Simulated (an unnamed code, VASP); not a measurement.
# Al4AsN3 at 2 levels of theory: results, times and hardware

The system is a crystal of composition Al4AsN3. A run at the r²SCAN level (8 atoms, 8×4×6 k mesh) finished in 16 s in the unnamed code, on 2 threads of an AMD EPYC 7R13 (Zen 3).

Cell: 8 atoms, space group Pmm2, edges of 3.205, 6.844 and 4.597 Å, angles of 90°, 12.60 Å³ per atom. Single points with forces, stress and bands on a path, run with the unnamed code. Settings: an 8×4×6 k mesh; no spin polarisation. Each run used 2 threads of an AMD EPYC 7R13 (Zen 3).
- PBE (plane waves to 420 eV with PAW): 11 s; no gap, pressure 3.6 GPa, largest force 0.184 eV/Å
- r²SCAN (plane waves to 500 eV with PAW; also fields on a grid): 16 s; no gap, pressure 0.0 GPa, largest force 0.004 eV/Å

No ratio is drawn from the two times, since the runs differ in settings.

Starting cell: 8 atoms, space group Pmm2, edges of 3.226, 6.904 and 4.630 Å, angles of 90°, 12.89 Å³ per atom. Relaxation of cell and atoms, computed with VASP 6.6.1. Settings: plane waves to 660 eV with PAW (Al, As, N); an 8×4×6 k mesh; no spin polarisation. r²SCAN result: relaxed volume 12.58 Å³/atom, no gap.

The r²SCAN (unnamed code) run was launched with `dft run input.yaml --threads 2 --pin off --max-ram 20275MiB --backend cpu --events-out ev --progress --plain --runs-dir out`.

Each time is the wall time of a single run on a host shared with other jobs, which makes it rough. The unnamed code was a development build of December 2026, and later builds may differ in speed. Results belong to these settings; their convergence is not shown here.
